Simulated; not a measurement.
# What PBE and r²SCAN cost for Mg2Ni3Se5

The system is a crystal of composition Mg2Ni3Se5. A run at the r²SCAN level (10 atoms, 14×14×14 k mesh) finished in 9.9 min, on 4 threads of an Intel Xeon at 2.5 GHz (Skylake/Cascade Lake).

Cell: 10 atoms, space group I4/mmm, edges of 13.328 Å, angles of 164.2°, 164.2° and 22.5°, 17.65 Å³ per atom. Single points with forces, stress, bands on a path, DOS, Bader charges and populations, computed with an electronic-structure code. Settings: a 14×14×14 k mesh; no spin polarisation. Each one ran with 4 threads of an Intel Xeon at 2.5 GHz (Skylake/Cascade Lake).

| Method | Basis | Gap (eV) | Pressure (GPa) | Largest force (eV/Å) | Wall time | Notes |
| --- | --- | --- | --- | --- | --- | --- |
| PBE | PAW, 420 eV | none | 0.0 | 0.004 | 6.6 min | also fields on a grid |
| r²SCAN | PAW, 500 eV | none | −1.6 | 0.160 | 9.9 min |  |

No ratio is drawn from the two times, since the runs differ in settings.

The r²SCAN run was launched with `dft run input.yaml --threads 4 --pin off --max-ram 8192MiB --backend cpu --events-out ev --progress --plain --runs-dir out`.

Times are wall-clock times, each measured once on a host shared with other jobs, which makes it rough. The times of the program are those of a development build of December 2026. Results belong to these settings; their convergence is not shown here.
